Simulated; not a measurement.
# Timings for CH4NNaO: r²SCAN, CCSD(T) and more

CH4NNaO (SMILES NC[O][Na]) has 8 atoms, and is taken here as neutral and with spin multiplicity 1. A run at the CCSD(T)/def2-TZVP level (149 basis functions) needed 67 s, on 1 thread of an Arm Neoverse V1. Every run below took under five minutes.

Neighbour distances include: Na–O 1.94 Å, C–O 1.37 Å, C–N 1.48 Å, N–H 1.02 Å. Single points, computed with an electronic-structure code. Each run used 1 thread of an Arm Neoverse V1.
- PBE0 (def2-TZVPD, 185 functions; also forces): 8.7 s; energy −332.56514 hartree, HOMO–LUMO gap 3.63 eV, dipole 9.31 D
- CCSD(T) (def2-TZVP, 149 functions; 4 frozen orbitals): 67 s; energy −332.27452 hartree, correlation energy −0.84633 hartree

No ratio is drawn from the two times, since the runs differ in settings.

Another geometry was used too. Neighbour distances include: Na–O 1.82 Å, C–O 1.35 Å, C–N 1.46 Å, N–H 1.02 Å. Single point, run with an electronic-structure code. Settings: def2-SVP (77 functions); no search from other starts. r²SCAN-D4 took 2.1 s on 1 thread of an Arm Neoverse V1. Result: energy −332.46547 hartree.

The CCSD(T)/def2-TZVP run was launched with `dft run input.yaml --threads 1 --pin off --max-ram 2610MiB --events-out events.jsonl --progress --plain --runs-dir runs`.

Times are wall-clock times, each measured once on a host shared with other jobs, which makes it rough. The times of the program are those of a development build of December 2026. Unless noted, its times include a search for a lower state from other starts. Results belong to these settings; their convergence is not shown here.
